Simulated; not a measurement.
# B3H6: results and run times by method

B3H6 has 9 atoms, and is taken here with a charge of −1 and with spin multiplicity 3, which need not be its ground state. A run at the PBE0-D4/def2-TZVPD level (165 basis functions) took 14 s, on 4 threads of an Arm Neoverse V1.

Neighbour distances: B–B 1.61 to 1.74 Å, B–H 1.19 to 1.25 Å. Single points, run with an electronic-structure code. Settings: def2-TZVPD (165 functions); unrestricted; no search from other starts. Hardware for each run: 4 threads of an Arm Neoverse V1.

| Method | Energy (hartree) | Wall time | Notes |
| --- | --- | --- | --- |
| PBE-D4 | −77.92312 | 6.5 s | started from an earlier run |
| r²SCAN-D4 | −78.00205 | 11 s | started from an earlier run |
| PBE0-D4 | −77.94234 | 14 s |  |

No ratio to PBE-D4 is drawn for r²SCAN-D4 or PBE0-D4, because of different settings or a start from an earlier run. The highest filled level lies above zero in at least one run, where the extra charge is then held only by the finite basis.

The PBE0-D4 run was launched with `dft run in.yaml --threads 4 --pin off --events-out ev --progress --plain --max-ram 3916MiB`.

Each time is the wall time of a single run on a shared host, where other jobs can slow it. The program was a development build of December 2026, and later builds may differ in speed. The results hold for the settings shown, and need not be converged.
